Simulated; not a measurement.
# Cu3Cl6 at 7 levels of theory: results, times and hardware

Cu3Cl6 has 9 atoms, and is taken here with a charge of +1 and with spin multiplicity 1. A run at the RPA@PBE/def2-SVP level (201 basis functions) needed 76 s, on 4 threads of an Arm Neoverse V1, building on an earlier run. Every run below took under five minutes.

Neighbour distances: Cu–Cu 2.64 to 2.79 Å, Cu–Cl 2.09 to 2.40 Å, Cl–Cl 2.09 Å. Single points, run with an electronic-structure code. Settings: no search from other starts. Hardware for each run: 4 threads of an Arm Neoverse V1.

| Method | Basis | Energy (hartree) | Correlation energy (hartree) | HOMO–LUMO gap (eV) | Wall time | Notes |
| --- | --- | --- | --- | --- | --- | --- |
| PBE-D4 | def2-SVP (201 functions) | −7679.26437 | – | 0.13 | 7.0 s | started from an earlier run |
| r²SCAN-D4 | def2-TZVP (357 functions) | −7682.58895 | – | 0.25 | 36 s | started from an earlier run |
| HF | 6-31G (159 functions) | −7672.45778 | – | 5.42 | 7.5 s |  |
| B3LYP-D4 | 6-31G (159 functions) | −7681.75590 | – | 1.08 | 16 s |  |
| PBE0-D4 | def2-SVP (201 functions) | −7679.45429 | – | 1.32 | 13 s | started from an earlier run |
| MP2 | def2-SVP (201 functions) | −7673.88877 | −1.86853 | – | 52 s | 57 frozen orbitals; started from an earlier run |
| RPA@PBE | def2-SVP (201 functions) | −7674.49559 | −2.63553 | – | 76 s | 57 frozen orbitals; started from an earlier run |

On like hardware and at like settings, B3LYP-D4/6-31G took about 2.1 times as long as HF/6-31G. No ratio to HF/6-31G is drawn for PBE0-D4/def2-SVP, MP2/def2-SVP or RPA@PBE/def2-SVP, since the runs differ in settings.

The RPA@PBE/def2-SVP run was launched with `dft run in.yaml --threads 4 --pin off --events-out ev --progress --plain --max-ram 4787MiB`.

Times are wall-clock times, each measured once on a shared host, where other jobs can slow it. The program was a development build of December 2026, and later builds may differ in speed. The results hold for the settings shown, and need not be converged.
